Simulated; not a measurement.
# C3H11NOSi at 3 levels of theory: results, times and hardware

C3H11NOSi (SMILES CC[SiH](N)OC) has 17 atoms, and is taken here as neutral and with spin multiplicity 1. A run at the CCSD(T)/def2-SVP level (143 basis functions) needed 25 s, on 4 threads of an Arm Neoverse V1.

Neighbour distances include: Si–O 1.68 Å, Si–N 1.73 Å, Si–C 1.87 Å, C–O 1.40 Å. Single points, computed with an electronic-structure code. Hardware for each run: 4 threads of an Arm Neoverse V1.

| Method | Basis | Energy (hartree) | Correlation energy (hartree) | Wall time | Notes |
| --- | --- | --- | --- | --- | --- |
| MP2 | def2-TZVPP (351 functions) | −539.55535 | −1.10595 | 8.4 s | 10 frozen orbitals |
| CCSD(T) | def2-SVP (143 functions) | −539.03135 | −0.98264 | 25 s | 10 frozen orbitals |

No ratio is drawn from the two times, since the runs differ in settings.

Another geometry was used too. Neighbour distances include: Si–O 1.62 Å, Si–N 1.73 Å, Si–C 1.90 Å, C–O 1.39 Å. Single point, computed with an electronic-structure code. Settings: def2-SVP (143 functions); no search from other starts. r²SCAN-D4 took 1.9 s on 4 threads of an Arm Neoverse V1. Result: energy −540.01927 hartree.

The CCSD(T)/def2-SVP run was launched with `dft run input.yaml --threads 4 --pin off --max-ram 7830MiB --events-out events.jsonl --progress --plain --runs-dir runs`.

Each time is the wall time of a single run on a shared host, where other jobs can slow it. The times of the program are those of a development build of December 2026. Unless noted, its times include a search for a lower state from other starts. Results belong to these settings; their convergence is not shown here.
